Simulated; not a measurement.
# The cost of calculations on CH5NSi

CH5NSi (SMILES C=[SiH]N) has 8 atoms, and is taken here as neutral and with spin multiplicity 1. A run at the CCSD(T)/def2-TZVPP level (174 basis functions) needed 46 s, on 2 threads of an Intel Xeon at 2.5 GHz.

Neighbour distances include: Si–N 1.69 Å, Si–C 1.69 Å, Si–H 1.48 Å, N–H 1.00 to 1.01 Å. The geometry need not be a minimum. Single points, run with an electronic-structure code. Settings: def2-TZVPP (174 functions). Hardware for each run: 2 threads of an Intel Xeon at 2.5 GHz.
- PBE-D4: 3.5 s; energy −385.11377 hartree
- r²SCAN-D4: 5.5 s; energy −385.30195 hartree
- B3LYP-D4: 4.2 s; energy −385.41994 hartree
- PBE0-D4: 4.1 s; energy −385.14923 hartree, HOMO–LUMO gap 5.77 eV
- ωB97M-V: 11 s; energy −385.31544 hartree
- CCSD(T) (7 frozen orbitals): 46 s; energy −384.74039 hartree, correlation energy −0.55568 hartree

At the same numerical settings on the same kind of machine, r²SCAN-D4 took about 1.6 times as long as PBE-D4, ωB97M-V about 3.2 times and CCSD(T) about 13 times.

The CCSD(T) run was launched with `dft run in.yaml --threads 2 --pin off --events-out ev --progress --plain --max-ram 4352MiB`.

Each time is the wall time of a single run on a shared host, where other jobs can slow it. The program was a development build of December 2026, and later builds may differ in speed. Unless noted, its times include a search for a lower state from other starts. The results hold for the settings shown, and need not be converged.
